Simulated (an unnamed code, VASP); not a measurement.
# What r²SCAN and HSE06 cost for Pb2SO5

The system is a crystal of composition Pb2SO5. A run at the HSE06 level (16 atoms, 2×2×2 k mesh) took 28 min in VASP, on one NVIDIA H100 GPU and 4 MPI ranks on an AMD EPYC 7R13 (Zen 3).

Cell: 16 atoms, space group C2/m, edges of 7.470, 7.470 and 7.073 Å, angles of 113.3°, 113.3° and 45°, 15.76 Å³ per atom. Single points with forces and stress, run with VASP 6.6.1. Settings: no spin polarisation.
- r²SCAN (plane waves to 660 eV with PAW (O, Pb_d, S); 4×4×4 mesh): 57 min with 1 MPI rank on an AMD EPYC (Zen 5); gap 3.61 eV, pressure −0.7 GPa, largest force 0.206 eV/Å
- HSE06 (plane waves to 520 eV with PAW (O, Pb_d, S); 2×2×2 mesh; PRECFOCK = Fast): 28 min on one NVIDIA H100 GPU and 4 MPI ranks on an AMD EPYC 7R13 (Zen 3); gap 4.30 eV, pressure −1.3 GPa, largest force 0.836 eV/Å
- PBE0 (plane waves to 520 eV with PAW (O, Pb_d, S); 2×2×2 mesh; PRECFOCK = Fast): 16 min on one NVIDIA H100 GPU and 4 MPI ranks on an AMD EPYC 7R13 (Zen 3); gap 5.05 eV, pressure −1.6 GPa, largest force 0.822 eV/Å

No ratio to r²SCAN is drawn for HSE06 or PBE0, since the runs differ in hardware and settings. The times of r²SCAN, HSE06 and PBE0 include a first step with PBE, which took 14 min, 4.9 min and 2.8 min. A busy host probably lengthened the runs of HSE06 and PBE0.

Starting cell: 16 atoms, space group C2/m, edges of 7.438, 7.438 and 7.032 Å, angles of 113.8°, 113.8° and 44.7°, 15.39 Å³ per atom. Relaxation of cell and atoms, run with the unnamed code. Settings: plane waves to 500 eV with PAW (an earlier set); a 2×2×2 k mesh; no spin polarisation; r²SCAN. Result: relaxed volume 15.76 Å³/atom, gap 3.63 eV.

Each step of the HSE06 run was launched with `mpirun -np 4 vasp_std > vasp.out`.

Each time is the wall time of a single run on a host shared with other jobs, which makes it rough. Other jobs may have used the GPU too. The unnamed code was a development build of December 2026. Gaps are read on the k mesh, which can miss the band edges. Results belong to these settings; their convergence is not shown here.
